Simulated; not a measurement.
# Timings for NHSe: PBE, CCSD(T) and more

NHSe has 3 atoms, and is taken here with a charge of +1 and with spin multiplicity 2. A run at the CCSD(T)/def2-QZVPP level (176 basis functions) took 32 min, on 1 thread of an Arm Neoverse V1.

Neighbour distances: N–Se 1.71 Å, N–H 1.03 Å. Single points, run with an electronic-structure code. Settings: def2-QZVPP (176 functions). Hardware for each run: 1 thread of an Arm Neoverse V1.

| Method | Energy (hartree) | Correlation energy (hartree) | Wall time | Notes |
| --- | --- | --- | --- | --- |
| BLYP | −2456.62812 | – | 13 s | unrestricted |
| PBE | −2456.17001 | – | 12 s | unrestricted |
| B97M-V | −2456.12842 | – | 72 s | unrestricted |
| r²SCAN | −2456.53755 | – | 42 s | unrestricted |
| HF | −2454.58860 | – | 41 s | unrestricted |
| B3LYP | −2456.61580 | – | 19 s | unrestricted |
| PBE0 | −2456.22811 | – | 20 s | unrestricted |
| ωB97M-V | −2456.42187 | – | 59 s | unrestricted |
| B2PLYP | −2456.12582 | – | 50 s | 15 frozen orbitals; unrestricted |
| CCSD(T) | −2454.95693 | −0.40194 | 32 min | 15 frozen orbitals; restricted open-shell |

No ratio to PBE is drawn for the higher levels, because of different settings or searches for a lower state. ⟨S²⟩ of the unrestricted determinant reaches 1.44, against 0.75 for a pure spin state. The T1 diagnostic reaches 0.049, so coupled cluster is less dependable here than usual.

The CCSD(T) run was launched with `dft run in.yaml --threads 1 --pin off --events-out ev --progress --plain --max-ram 2393MiB`.

Times are wall-clock times, each measured once on a shared host, where other jobs can slow it. The program was a development build of December 2026, and later builds may differ in speed. Unless noted, its times include a search for a lower state from other starts. The results hold for the settings shown, and need not be converged.
